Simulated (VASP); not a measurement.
# Timings for CoTe: PBE, r²SCAN and more

The system is a crystal of composition CoTe. A run at the r²SCAN+U level (2 atoms, 6×6×6 k mesh) finished in 3.4 min in VASP, with 1 MPI rank on an AMD EPYC 7R43 (Zen 3). Every run below took under five minutes.

Cell: 2 atoms, space group Fm-3m, edges of 4.150 Å, angles of 60°, 25.26 Å³ per atom. Single points with populations, run with VASP 6.6.1. Settings: spin-polarised.

| Method | Basis | k mesh | Gap (eV) | Pressure (GPa) | Net moment (μB) | Wall time | Hardware | Notes |
| --- | --- | --- | --- | --- | --- | --- | --- | --- |
| PBE | PAW (Co, Te), 600 eV | 8×8×8 | none | −11.6 | 1.67 | 84 s | 1 MPI rank, Intel Xeon Platinum 8375C (Ice Lake) |  |
| PBEsol+U | PAW (Co, Te), 520 eV | 6×6×6 | none | −10.6 | 1.07 | 44 s | 1 MPI rank, Intel Xeon Platinum 8488C (Sapphire Rapids) | U = 5 eV on Co |
| r²SCAN+U | PAW (Co, Te), 520 eV | 6×6×6 | none | −6.4 | 1.01 | 3.4 min | 1 MPI rank, AMD EPYC 7R43 (Zen 3) | U = 7 eV on Co; also fields on a grid |

No ratio to PBE is drawn for r²SCAN+U, since the runs differ in hardware and settings.

The r²SCAN+U run was launched with `mpirun -np 1 vasp_std > vasp.out`.

Times are wall-clock times, each measured once on a shared host, where other jobs can slow it. The results hold for the settings shown, and need not be converged.
